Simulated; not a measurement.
# C3H10CuOP: results and run times by method

C3H10CuOP has 16 atoms, and is taken here with a charge of +1 and with spin multiplicity 2. A run at the CCSD(T)/def2-TZVPP level (370 basis functions) took 3.8 min, on one NVIDIA H100 GPU and 2 threads of an AMD EPYC 7R13 (Zen 3).

Neighbour distances include: Cu–P 2.15 Å, Cu–O 1.79 Å, C–P 1.82 Å, O–H 0.96 Å. Single points, computed with an electronic-structure code. Settings: unrestricted. Hardware for each run: one NVIDIA H100 GPU and 2 threads of an AMD EPYC 7R13 (Zen 3).

| Method | Basis | Energy (hartree) | Correlation energy (hartree) | Wall time | Notes |
| --- | --- | --- | --- | --- | --- |
| PBE-D4 | def2-TZVPP (370 functions) | −2176.67646 | – | 21 s |  |
| r²SCAN-D4 | def2-TZVPP (370 functions) | −2177.17383 | – | 23 s |  |
| B3LYP-D4 | def2-TZVPP (370 functions) | −2177.40690 | – | 16 s |  |
| PBE0-D4 | def2-TZVPP (370 functions) | −2176.71590 | – | 19 s |  |
| ωB97M-V | def2-TZVPP (370 functions) | −2177.08875 | – | 19 s |  |
| B2PLYP | def2-TZVPP (370 functions) | −2176.71428 | – | 28 s | 18 frozen orbitals |
| MP2 | def2-QZVPP (698 functions) | −2175.38321 | −1.43903 | 35 s | 18 frozen orbitals |
| CCSD(T) | def2-TZVPP (370 functions) | −2175.31338 | −1.43163 | 3.8 min | 18 frozen orbitals |

No ratio to PBE-D4/def2-TZVPP is drawn for the higher levels, because of different settings or searches for a lower state.

The CCSD(T)/def2-TZVPP run was launched with `dft run in.yaml --threads 2 --pin off --events-out ev --progress --plain --max-ram 22528MiB --backend cuda --devices 0, --max-vram 18GiB`.

Each time is the wall time of a single run on a host shared with other jobs, which makes it rough. Other jobs may have used the GPU too. The program was a development build of December 2026, and later builds may differ in speed. Unless noted, its times include a search for a lower state from other starts. Results belong to these settings; their convergence is not shown here.
